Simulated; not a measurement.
# CH2GaInS at 2 levels of theory: results, times and hardware

CH2GaInS has 6 atoms, and is taken here as neutral and with spin multiplicity 1. A run at the r²SCAN-D4/def2-SVP level (100 basis functions) took 3.6 s, on 1 thread of an Arm Neoverse V2. Every run below took under a minute.

Neighbour distances include: In–S 2.67 Å, In–C 2.42 Å, Ga–S 2.49 Å, Ga–C 2.19 Å. No bond of normal length joins CGaInS, H and H, which come within 0.81 Å. Single points, computed with an electronic-structure code. Each run used 1 thread of an Arm Neoverse V2.

| Method | Basis | Energy (hartree) | HOMO–LUMO gap (eV) | Wall time | Notes |
| --- | --- | --- | --- | --- | --- |
| r²SCAN-D4 | def2-SVP (100 functions) | −2552.02489 | 1.36 | 3.6 s | no search from other starts; core potential |
| HF | STO-3G (61 functions) | −8015.29073 | – | 10 s |  |

No ratio is drawn from the two times, since the runs differ in settings.

The r²SCAN-D4/def2-SVP run was launched with `dft run input.yaml --threads 1 --pin off --max-ram 2610MiB --events-out events.jsonl --progress --plain --runs-dir runs`.

Each time is the wall time of a single run on a shared host, where other jobs can slow it. The program was a development build of December 2026, and later builds may differ in speed. Unless noted, its times include a search for a lower state from other starts. The results hold for the settings shown, and need not be converged.
